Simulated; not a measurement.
# What PBE and CCSDT(Q) cost for CHGaN

CHGaN has 4 atoms, and is taken here as neutral and with spin multiplicity 6, which need not be its ground state. A run at the CCSDT(Q)/cc-pVDZ level (60 basis functions) needed 6.7 min, on 1 thread of an Arm Neoverse V1. Every run below took under ten minutes.

Neighbour distances: Ga–C 1.84 Å, C–N 1.21 Å, N–H 1.01 Å. Single points, run with an electronic-structure code. Each run used 1 thread of an Arm Neoverse V1.

| Method | Basis | Energy (hartree) | Correlation energy (hartree) | Wall time | Notes |
| --- | --- | --- | --- | --- | --- |
| PBE | cc-pVDZ (60 functions) | −2017.47656 | – | 11 s | unrestricted |
| r²SCAN | cc-pVDZ (60 functions) | −2017.83156 | – | 27 s | unrestricted |
| HF | cc-pVDZ (60 functions) | −2015.81436 | – | 4.9 s | unrestricted |
| B3LYP | cc-pVDZ (60 functions) | −2017.92803 | – | 12 s | unrestricted |
| PBE0 | cc-pVDZ (60 functions) | −2017.52819 | – | 9.0 s | unrestricted |
| ωB97M-V | cc-pVDZ (60 functions) | −2017.74090 | – | 35 s | unrestricted |
| B2PLYP | cc-pVDZ (60 functions) | −2017.36915 | – | 19 s | 16 frozen orbitals; unrestricted |
| MP2 | 6-31G* (67 functions) | −2015.79195 | −0.24312 | 15 s | 16 frozen orbitals; restricted open-shell; also forces |
| RPA@PBE | cc-pVDZ (60 functions) | −2016.21258 | −0.43671 | 17 s | 16 frozen orbitals; unrestricted |
| SC-NEVPT2(13,11) | cc-pVDZ (60 functions) | −2016.03329 | – | 20 s | frozen core; restricted open-shell |
| CCSD(T) | cc-pVDZ (60 functions) | −2016.08810 | −0.27374 | 30 s | 16 frozen orbitals; unrestricted |
| CCSDT(Q) | cc-pVDZ (60 functions) | −2016.09058 | −0.28664 | 6.7 min | 16 frozen orbitals; restricted open-shell |

No ratio to PBE/cc-pVDZ is drawn for the higher levels, because of different settings or searches for a lower state. The T1 diagnostic reaches 0.088, so coupled cluster is less dependable here than usual.

The CCSDT(Q)/cc-pVDZ run was launched with `dft run in.yaml --threads 1 --pin off --events-out ev --progress --plain --max-ram 2393MiB`.

Each time is the wall time of a single run on a host shared with other jobs, which makes it rough. The program was a development build of December 2026, and later builds may differ in speed. Unless noted, its times include a search for a lower state from other starts. The results hold for the settings shown, and need not be converged.
